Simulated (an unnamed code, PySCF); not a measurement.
C6H9FO: results and run times by method

C6H9FO (SMILES COC1=CCC(F)C1) has 17 atoms, and is taken here as neutral and with spin multiplicity 1.

Neighbour distances: C–F 1.38 Å, C–O 1.36 to 1.41 Å, C–C 1.33 to 1.54 Å, C–H 1.07 to 1.10 Å. Single points, run with the unnamed code. Each run used 4 threads of an Arm Neoverse V1.

Method     Basis                     Energy (hartree)  Wall time  Notes
r²SCAN-D4  def2-SVP (157 functions)  −408.55716        1.9 s      no search from other starts
HF         STO-3G (49 functions)     −401.54063        0.22 s

No ratio is drawn from the two times, since the runs differ in settings.

Another geometry was used too. Neighbour distances: C–F 1.38 Å, C–O 1.35 to 1.41 Å, C–C 1.33 to 1.54 Å, C–H 1.07 to 1.09 Å. NMR calculation, run with PySCF 2.14.0 (with in-house routines). Settings: pcSseg-1 (181 functions); density fitting; PBE0. Result: mean C shielding 103.2 ppm, mean H shielding 28.10 ppm, HOMO–LUMO gap 7.57 eV.

The r²SCAN-D4/def2-SVP run was launched with:
    dft run input.yaml --threads 4 --pin off --max-ram 7830MiB --events-out events.jsonl --progress --plain --runs-dir runs

Times are wall-clock times, each measured once on a host shared with other jobs, which makes it rough. The times of the unnamed code are those of a development build of December 2026. Unless noted, its times include a search for a lower state from other starts. Results belong to these settings; their convergence is not shown here.
